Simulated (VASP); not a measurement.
# The cost of calculations on Ca3AgN

The system is a crystal of composition Ca3AgN. A run at the r²SCAN level (5 atoms, 7×7×7 k mesh) finished in 3.4 min in VASP, with 1 MPI rank on an Intel Xeon Platinum 8488C (Sapphire Rapids).

Cell: 5 atoms, space group Pm-3m, edges of 4.788 Å, angles of 90°, 21.95 Å³ per atom. Single point, computed with VASP 6.6.1. Settings: plane waves to 600 eV with PAW (Ag, Ca_sv, N); a 7×7×7 k mesh; no spin polarisation. LDA took 61 s with 1 MPI rank on an AMD EPYC 9R14 (Zen 4). Result: no gap, pressure −1.2 GPa.

Another cell: 5 atoms, space group Pm-3m, edges of 4.791 Å, angles of 90°, 22.00 Å³ per atom. Single point with fields on a grid, computed with VASP 6.6.1. Settings: plane waves to 660 eV with PAW (Ag, Ca_sv, N); a 7×7×7 k mesh; no spin polarisation. r²SCAN took 3.4 min with 1 MPI rank on an Intel Xeon Platinum 8488C (Sapphire Rapids). Result: no gap, pressure 3.0 GPa.

The time of r²SCAN includes a first step with PBE, which took 60 s.

Each step of the r²SCAN run was launched with `mpirun -np 1 vasp_std > vasp.out`.

Each time is the wall time of a single run on a shared host, where other jobs can slow it. Results belong to these settings; their convergence is not shown here.
